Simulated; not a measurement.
# Timings for Ag4H4: PBE, CCSD(T) and more

Ag4H4 has 8 atoms, and is taken here as neutral and with spin multiplicity 1. A run at the CCSD(T)/def2-SVP level (144 basis functions) finished in 3.2 min, on 4 threads of an Arm Neoverse V1, building on an earlier run. Every run below took under five minutes.

Neighbour distances: Ag–Ag 2.71 to 2.83 Å, Ag–H 1.62 to 1.84 Å. Single points, run with an electronic-structure code. Settings: no search from other starts; core potential; started from an earlier run. Each run used 4 threads of an Arm Neoverse V1.
- PBE-D4 (def2-TZVP, 184 functions; also forces): 3.7 s; energy −590.44189 hartree, HOMO–LUMO gap 2.63 eV, dipole 3.80 D
- B97M-V (def2-TZVP, 184 functions): 15 s; energy −590.35781 hartree, HOMO–LUMO gap 2.78 eV
- r²SCAN-D4 (def2-TZVP, 184 functions): 7.0 s; energy −590.59501 hartree, HOMO–LUMO gap 2.98 eV
- PBE0-D4 (def2-TZVP, 184 functions): 4.1 s; energy −590.35705 hartree, HOMO–LUMO gap 4.20 eV
- B2PLYP (def2-TZVP, 184 functions; no frozen orbitals): 8.5 s; energy −589.77329 hartree
- CCSD(T) (def2-SVP, 144 functions; no frozen orbitals): 3.2 min; energy −588.08811 hartree, correlation energy −1.49892 hartree

No ratio to PBE-D4/def2-TZVP is drawn for the higher levels, since the runs differ in settings.

The CCSD(T)/def2-SVP run was launched with `dft run in.yaml --threads 4 --pin off --events-out ev --progress --plain --max-ram 3916MiB`.

Times are wall-clock times, each measured once on a shared host, where other jobs can slow it. The times of the program are those of a development build of December 2026. Results belong to these settings; their convergence is not shown here.
